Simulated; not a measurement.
# What PBEsol and ωB97X-V cost for CH6BFN2O

CH6BFN2O has 12 atoms, and is taken here with a charge of +1 and with spin multiplicity 2. A run at the ωB97X-V/pcseg-2 level (264 basis functions) finished in 24 s, on 4 threads of an Intel Xeon 6975P-C (Granite Rapids). Every run below took under a minute.

Neighbour distances include: C–F 1.41 Å, B–O 1.38 Å, C–N 1.40 Å, B–N 1.41 to 1.44 Å. Single points, computed with an electronic-structure code. Hardware for each run: 4 threads of an Intel Xeon 6975P-C (Granite Rapids).
- PBEsol-D4 (def2-TZVPP, 270 functions; unrestricted): 8.5 s; energy −349.43438 hartree
- ωB97X-V (pcseg-2, 264 functions; restricted open-shell): 24 s; energy −350.94654 hartree

No cost ratio is given, since the runs differ in settings.

The ωB97X-V/pcseg-2 run was launched with `dft run in.yaml --threads 4 --pin off --events-out ev --progress --plain --max-ram 10444MiB`.

Each time is the wall time of a single run on a host shared with other jobs, which makes it rough. The program was a development build of December 2026, and later builds may differ in speed. Unless noted, its times include a search for a lower state from other starts. The results hold for the settings shown, and need not be converged.
